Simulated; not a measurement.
# How long does CCSD(T) take for SnNH3S2?

SnNH3S2 has 7 atoms, and is taken here with a charge of +1 and with spin multiplicity 2. A run at the CCSD(T)/def2-SVP level (91 basis functions) needed 2.5 min, on 1 thread of an Arm Neoverse V1. Every run below took under five minutes.

Neighbour distances include: Sn–S 2.36 to 2.38 Å, Sn–N 2.00 Å, S–S 2.18 Å, Sn–H 1.69 Å. Single points, computed with an electronic-structure code. Settings: def2-SVP (91 functions); unrestricted; core potential. Each one ran with 1 thread of an Arm Neoverse V1.

| Method | Energy (hartree) | Correlation energy (hartree) | Wall time | Notes |
| --- | --- | --- | --- | --- |
| BLYP | −1066.58483 | – | 16 s |  |
| PBE | −1066.25284 | – | 16 s |  |
| r²SCAN | −1066.65393 | – | 38 s |  |
| HF | −1064.02747 | – | 19 s |  |
| B3LYP | −1066.75576 | – | 23 s |  |
| PBE0 | −1066.31928 | – | 24 s |  |
| ωB97M-V | −1066.53846 | – | 3.8 min |  |
| MP2 | −1064.55105 | −0.52357 | 13 s | 15 frozen orbitals |
| CCSD(T) | −1064.61720 | −0.58973 | 2.5 min | 15 frozen orbitals |

No ratio to PBE is drawn for the higher levels, because of different settings or searches for a lower state. MP2 gives 89 % of the correlation energy of CCSD(T).

The CCSD(T) run was launched with `dft run in.yaml --threads 1 --pin off --max-ram 2610MiB --events-out events.jsonl --progress --plain --runs-dir runs`.

Each time is the wall time of a single run on a host shared with other jobs, which makes it rough. The program was a development build of December 2026, and later builds may differ in speed. Unless noted, its times include a search for a lower state from other starts. The results hold for the settings shown, and need not be converged.
